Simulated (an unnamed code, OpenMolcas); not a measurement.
AlHClF at 14 levels of theory: results, times and hardware

AlHClF (SMILES [F][AlH][Cl]) has 4 atoms, and is taken here as neutral and with spin multiplicity 1. A run at the CCSD(T)/def2-TZVPP level (129 basis functions) finished in the unnamed code, on 4 threads of an Intel Xeon Platinum 8259CL (Cascade Lake).

Neighbour distances: Al–Cl 2.02 Å, Al–F 1.65 Å, Al–H 1.51 Å. Single points, run with OpenMolcas 26.06. Settings: STO-3G (24 functions). Hardware for each run: 1 thread of an Arm Neoverse V1.

Method  Energy (hartree)  Correlation energy (hartree)  HOMO–LUMO gap (eV)  Dipole (D)  Wall time  Notes
PBE     −793.34703        –                             6.59                1.98        4.2 s
SVWN5   −790.53309        –                             6.45                2.02        3.9 s
r²SCAN  −793.74507        –                             7.36                1.93        5.4 s
HF      −792.34013        –                             18.26               1.91        1.6 s
B3LYP   −793.79311        –                             9.02                1.92        4.5 s
M06-2X  −793.83320        –                             12.51               1.94        4.5 s
PBE0    −793.47555        –                             9.62                1.96        4.2 s
B2PLYP  −793.39882        –                             –                   –           3.9 s      11 frozen orbitals
MP2     −792.38673        −0.04660                      –                   –           1.6 s      11 frozen orbitals
CISD    −792.39827        −0.05814                      –                   –           1.8 s      11 frozen orbitals

At the same numerical settings on the same kind of machine, r²SCAN took about 1.3 times as long as PBE, PBE0 about as long and B2PLYP about as long. No ratio to PBE is drawn for MP2 or CISD, because of a very short run.

Another geometry was used too. Neighbour distances: Al–Cl 2.01 Å, Al–F 1.69 Å, Al–H 1.51 Å. The geometry need not be a minimum. Single points with forces, run with the unnamed code. Settings: def2-TZVPP (129 functions). Each run used 4 threads of an Intel Xeon Platinum 8259CL (Cascade Lake).

Method     Energy (hartree)  Correlation energy (hartree)  Dipole (D)  Notes
PBE-D4     −802.85487        –                             1.32
r²SCAN-D4  −803.18033        –                             1.32
ωB97M-V    −803.21572        –                             1.37
CCSD(T)    −802.20609        −0.55672                      –           11 frozen orbitals

Neighbour distances at the start: Al–Cl 2.23 Å, Al–F 1.69 Å, Al–H 1.56 Å. Geometry optimisations, run with the unnamed code. Settings: def2-SVP (55 functions).

Method  Energy (hartree)  Dipole (D)  Hardware
r²SCAN  −802.81141        1.23        1 thread, Arm Neoverse V2
B3LYP   −802.94272        1.24        1 thread, Arm Neoverse V1

The CCSD(T)/def2-TZVPP run was launched with:
    dft run in.yaml --threads 4 --pin off --events-out ev --progress --plain --max-ram 5222MiB

Each time is the wall time of a single run on a host shared with other jobs, which makes it rough. The unnamed code was a development build of December 2026. Results belong to these settings; their convergence is not shown here.
